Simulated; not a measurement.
What PBE and r²SCAN cost for BeI2

The system is a crystal of composition BeI2. A run at the r²SCAN level (6 atoms, 4×4×8 k mesh) finished in 23 s, on 2 threads of an Arm Neoverse V1. Every run below took under five minutes.

Cell: 6 atoms, space group P4_2/mnm, edges of 7.406, 7.406 and 3.690 Å, angles of 90°, 33.73 Å³ per atom. Single points with forces, stress and bands on a path, computed with an electronic-structure code. Settings: a 4×4×8 k mesh; no spin polarisation. Each one ran with 2 threads of an Arm Neoverse V1.

Method  Basis        Gap (eV)  Pressure (GPa)  Largest force (eV/Å)  Wall time
PBE     PAW, 420 eV  2.54      0.1             0.009                 12 s
r²SCAN  PAW, 500 eV  2.96      0.0             0.007                 23 s

No ratio is drawn from the two times, since the runs differ in settings.

Starting cell: 6 atoms, space group P4_2/mnm, edges of 6.821, 6.821 and 3.707 Å, angles of 90°, 28.75 Å³ per atom. Relaxation of cell and atoms, computed with an electronic-structure code. Settings: plane waves to 500 eV with PAW; a 4×4×6 k mesh; no spin polarisation. r²SCAN+rVV10 took 4.4 min on 2 threads of an Intel Xeon at 2.5 GHz (Skylake/Cascade Lake). Result: relaxed volume 30.82 Å³/atom, gap 2.94 eV.

The r²SCAN run was launched with:
    dft run input.yaml --threads 2 --pin off --max-ram 3686MiB --backend cpu --events-out ev --progress --plain --runs-dir out

Times are wall-clock times, each measured once on a shared host, where other jobs can slow it. The program was a development build of December 2026, and later builds may differ in speed. Gaps are read on the k mesh, which can miss the band edges. Results belong to these settings; their convergence is not shown here.
